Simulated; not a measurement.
# How long does HSE06 take for In36Se35?

The system is a supercell of composition In36Se35 with a charge of +1 per cell. A run at the HSE06 level (71 atoms, 1×1×1 shifted k mesh) needed 2.1 min, on one NVIDIA H100 GPU and 4 threads of an AMD EPYC 7R13 (Zen 3), building on an earlier run. Every run below took under five minutes.

Cell: 71 atoms, edges of 11.921, 11.921 and 16.895 Å, angles of 76.4°, 76.4° and 60°, 28.18 Å³ per atom. Single points with forces, computed with an electronic-structure code. Settings: spin-polarised; total moment held. Hardware for each run: one NVIDIA H100 GPU and 4 threads of an AMD EPYC 7R13 (Zen 3).
- PBEsol (plane waves to 420 eV with PAW (an earlier set); 2×2×2 shifted mesh; started from an earlier run; also populations, field gradients and analysis of states): 49 s; no gap, largest force 0.080 eV/Å, net moment 1.00 μB
- r²SCAN (plane waves to 500 eV with PAW (an earlier set); 2×2×2 shifted mesh): 18 s; no gap, largest force 0.255 eV/Å, net moment 1.00 μB
- HSE06 (plane waves to 420 eV with PAW (an earlier set); 1×1×1 shifted mesh; started from an earlier run; also populations, field gradients and analysis of states): 2.1 min; largest force 0.239 eV/Å

No ratio to PBEsol is drawn for r²SCAN or HSE06, since the runs differ in settings. At one k point in this cell, the results of HSE06 may be off.

Each time is the wall time of a single run on a host shared with other jobs, which makes it rough. Other jobs may have used the GPU too. The times of the program are those of a development build of December 2026. With spin, its times can include a search for a lower state. The results hold for the settings shown, and need not be converged.
